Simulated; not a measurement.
# How long does r²SCAN0 take for C2H11GaOSi?

C2H11GaOSi (SMILES [CH3][GaH-]([CH3])[OH+][SiH3]) has 16 atoms, and is taken here as neutral and with spin multiplicity 3, which need not be its ground state. A run at the r²SCAN0/def2-mTZVP level (153 basis functions) finished in 75 s, on 4 threads of an Arm Neoverse N1.

Neighbour distances include: Ga–O 2.21 Å, Ga–C 1.98 Å, Si–O 1.68 Å, Ga–H 1.59 Å. Single points, computed with an electronic-structure code. Settings: unrestricted. Each run used 4 threads of an Arm Neoverse N1.

| Method | Basis | Energy (hartree) | Wall time |
| --- | --- | --- | --- |
| CAM-B3LYP-D3(BJ) | def2-SVP (147 functions) | −2371.79677 | 27 s |
| r²SCAN0 | def2-mTZVP (153 functions) | −2372.08911 | 75 s |

No cost ratio is given, since the runs differ in settings.

The r²SCAN0/def2-mTZVP run was launched with `dft run in.yaml --threads 4 --pin off --events-out ev --progress --plain --max-ram 11315MiB`.

Each time is the wall time of a single run on a host shared with other jobs, which makes it rough. The program was a development build of December 2026, and later builds may differ in speed. Unless noted, its times include a search for a lower state from other starts. Results belong to these settings; their convergence is not shown here.
